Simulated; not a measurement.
# The cost of calculations on BGeSiH5

BGeSiH5 (SMILES B[SiH]=[GeH2]) has 8 atoms, and is taken here as neutral and with spin multiplicity 1. A run at the r²SCAN-D4/def2-SVP level (89 basis functions) took 1.4 s, on 2 threads of an Arm Neoverse V2. Every run below took under ten seconds.

Neighbour distances include: Ge–Si 2.38 Å, B–Si 1.91 Å, Ge–H 1.61 Å, Si–H 1.48 Å. Single points, computed with an electronic-structure code. Hardware for each run: 2 threads of an Arm Neoverse V2.

| Method | Basis | Energy (hartree) | Wall time | Notes |
| --- | --- | --- | --- | --- |
| r²SCAN-D4 | def2-SVP (89 functions) | −2393.81112 | 1.4 s | no search from other starts |
| HF | STO-3G (37 functions) | −2364.48649 | 0.14 s |  |

No cost ratio is given, since the runs differ in settings.

The r²SCAN-D4/def2-SVP run was launched with `dft run input.yaml --threads 2 --pin off --max-ram 4350MiB --events-out events.jsonl --progress --plain --runs-dir runs`.

Each time is the wall time of a single run on a shared host, where other jobs can slow it. The program was a development build of December 2026, and later builds may differ in speed. Unless noted, its times include a search for a lower state from other starts. Results belong to these settings; their convergence is not shown here.
